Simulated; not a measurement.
# How long does PBE0 take for CuSi2H6?

CuSi2H6 has 9 atoms, and is taken here with a charge of −1 and with spin multiplicity 3, which need not be its ground state. A run at the PBE0-D4/def2-TZVPD level (188 basis functions) needed 31 s, on 4 threads of an Arm Neoverse V1. Every run below took under five minutes.

Neighbour distances: Cu–Si 2.33 Å, Si–H 1.52 Å. Single points, computed with an electronic-structure code. Settings: def2-TZVPD (188 functions); unrestricted; no search from other starts. Hardware for each run: 4 threads of an Arm Neoverse V1.

| Method | Energy (hartree) | Wall time | Notes |
| --- | --- | --- | --- |
| PBE-D4 | −2222.53341 | 11 s | started from an earlier run |
| r²SCAN-D4 | −2223.00795 | 78 s | started from an earlier run |
| PBE0-D4 | −2222.57607 | 31 s |  |

No ratio to PBE-D4 is drawn for r²SCAN-D4 or PBE0-D4, because of different settings or a start from an earlier run. The highest filled level lies above zero in at least one run, where the extra charge is then held only by the finite basis.

The PBE0-D4 run was launched with `dft run in.yaml --threads 4 --pin off --events-out ev --progress --plain --max-ram 3916MiB`.

Times are wall-clock times, each measured once on a host shared with other jobs, which makes it rough. The times of the program are those of a development build of December 2026. Results belong to these settings; their convergence is not shown here.
